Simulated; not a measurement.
# C2H2ClFS at 2 levels of theory: results, times and hardware

C2H2ClFS has 7 atoms, and is taken here with a charge of +1 and with spin multiplicity 2. A run at the B97M-V/pcseg-2 level (186 basis functions) finished in 54 s, on 2 threads of an Arm Neoverse V1. Every run below took under a minute.

Neighbour distances include: C–Cl 1.78 Å, C–S 1.60 Å, C–F 1.36 Å, C–C 1.49 Å. Single point with forces, computed with an electronic-structure code. Settings: pcseg-2 (186 functions); restricted open-shell. B97M-V took 54 s on 2 threads of an Arm Neoverse V1. Result: energy −1035.10119 hartree.

Another geometry was used too. Neighbour distances: C–Cl 2.22 Å, C–S 2.00 Å, C–C 1.87 Å. No bond of normal length joins F, C2ClS, H and H, which come within 1.36 Å. The geometry need not be a minimum. Single point with forces, run with an electronic-structure code. Settings: aug-pcseg-2 (284 functions); unrestricted. LDA took 24 s on 2 threads of an Arm Neoverse V1. Result: energy −1030.92023 hartree.

The B97M-V/pcseg-2 run was launched with `dft run in.yaml --threads 2 --pin off --events-out ev --progress --plain --max-ram 4352MiB`.

Times are wall-clock times, each measured once on a shared host, where other jobs can slow it. The times of the program are those of a development build of December 2026. Unless noted, its times include a search for a lower state from other starts. Results belong to these settings; their convergence is not shown here.
